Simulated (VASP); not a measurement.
# The cost of calculations on FeCu2SnSe4

The system is a crystal of composition FeCu2SnSe4. A relaxation of cell and atoms at the r²SCAN level (8 atoms, 4×4×4 k mesh) finished in 2.0 h in VASP, with 1 MPI rank on an Intel Xeon.

Starting cell: 8 atoms, space group I-42m, edges of 5.690, 5.690 and 6.895 Å, angles of 65.6°, 65.6° and 90°, 22.66 Å³ per atom. Relaxations of cell and atoms, run with VASP 6.6.1. Settings: a 4×4×4 k mesh; no spin polarisation. Hardware for each run: 1 MPI rank on an Intel Xeon.

| Method | Basis | Relaxed volume (Å³/atom) | Gap (eV) | Wall time |
| --- | --- | --- | --- | --- |
| PBEsol | PAW (Cu, Fe, Se, Sn_d), 600 eV | 21.73 | none | 25 min |
| r²SCAN | PAW (Cu, Fe, Se, Sn_d), 660 eV | 22.20 | none | 2.0 h |

No cost ratio is given, since the runs differ in settings. The time of r²SCAN includes a first relaxation with PBE, which took 29 min.

Each step of the r²SCAN run was launched with `mpirun -np 1 vasp_std > vasp.out`.

Times are wall-clock times, each measured once on a host shared with other jobs, which makes it rough. Results belong to these settings; their convergence is not shown here.
